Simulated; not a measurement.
# The cost of calculations on FeN

FeN has 2 atoms, and is taken here with a charge of +1 and with spin multiplicity 5, which need not be its ground state. A run at the CCSD(T)/def2-QZVPP level (157 basis functions) took 72 s, on one NVIDIA H100 GPU and 1 thread of an AMD EPYC 7R13 (Zen 3).

Neighbour distances: Fe–N 1.73 Å. Single points, computed with an electronic-structure code. Settings: unrestricted.

| Method | Basis | Energy (hartree) | Correlation energy (hartree) | Wall time | Hardware | Notes |
| --- | --- | --- | --- | --- | --- | --- |
| PBE | def2-SVP (45 functions) | −1317.51825 | – | 16 s | 1 thread, Arm Neoverse V1 |  |
| r²SCAN | def2-SVP (45 functions) | −1317.76204 | – | 62 s | 1 thread, Arm Neoverse V1 | also forces |
| HF | def2-SVP (45 functions) | −1316.27136 | – | 7.0 s | 1 thread, Arm Neoverse V1 |  |
| B3LYP | def2-SVP (45 functions) | −1317.82662 | – | 33 s | 1 thread, Arm Neoverse V1 |  |
| BHLYP | def2-SVP (45 functions) | −1317.72505 | – | 24 s | 1 thread, Arm Neoverse V1 |  |
| CAM-B3LYP | def2-SVP (45 functions) | −1317.83063 | – | 52 s | 1 thread, Arm Neoverse V1 |  |
| B2PLYP | def2-SVP (45 functions) | −1317.43492 | – | 32 s | 1 thread, Arm Neoverse V1 | 10 frozen orbitals |
| RPA@PBE | def2-SVP (45 functions) | −1316.68598 | −0.59050 | 14 s | 1 thread, Arm Neoverse V1 | 10 frozen orbitals |
| CCSD(T) | def2-TZVPP (95 functions) | −1316.89828 | −0.38305 | 49 s | 1 × NVIDIA H100 + 1 thread, AMD EPYC 7R13 (Zen 3) | 10 frozen orbitals |
| CCSD(T) | def2-QZVPP (157 functions) | −1316.94804 | −0.40383 | 72 s | 1 × NVIDIA H100 + 1 thread, AMD EPYC 7R13 (Zen 3) | 10 frozen orbitals |

No ratio to PBE/def2-SVP is drawn for the higher levels, because of different hardware or settings or searches for a lower state. ⟨S²⟩ of the unrestricted determinant reaches 7.12, against 6.00 for a pure spin state. The T1 diagnostic reaches 0.094, so coupled cluster is less dependable here than usual.

Another geometry was used too. Neighbour distances: Fe–N 1.61 Å. Single points, computed with an electronic-structure code. Settings: def2-SVP (45 functions). Hardware for each run: 1 thread of an AMD EPYC 7B13 (Zen 3).

| Method | Energy (hartree) | Wall time | Notes |
| --- | --- | --- | --- |
| PBE | −1317.52534 | 13 s | unrestricted |
| SC-NEVPT2(10,7) | −1316.43373 | 14 s | frozen core; restricted open-shell; density fitting |

No ratio is drawn from the two times, since the runs differ in settings.

The CCSD(T)/def2-QZVPP run was launched with `dft run in.yaml --threads 1 --pin off --events-out ev --progress --plain --max-ram 16896MiB --backend cuda --devices 0, --max-vram 18GiB`.

Times are wall-clock times, each measured once on a host shared with other jobs, which makes it rough. Other jobs may have used the GPU too. The times of the program are those of a development build of December 2026. Unless noted, its times include a search for a lower state from other starts. Results belong to these settings; their convergence is not shown here.
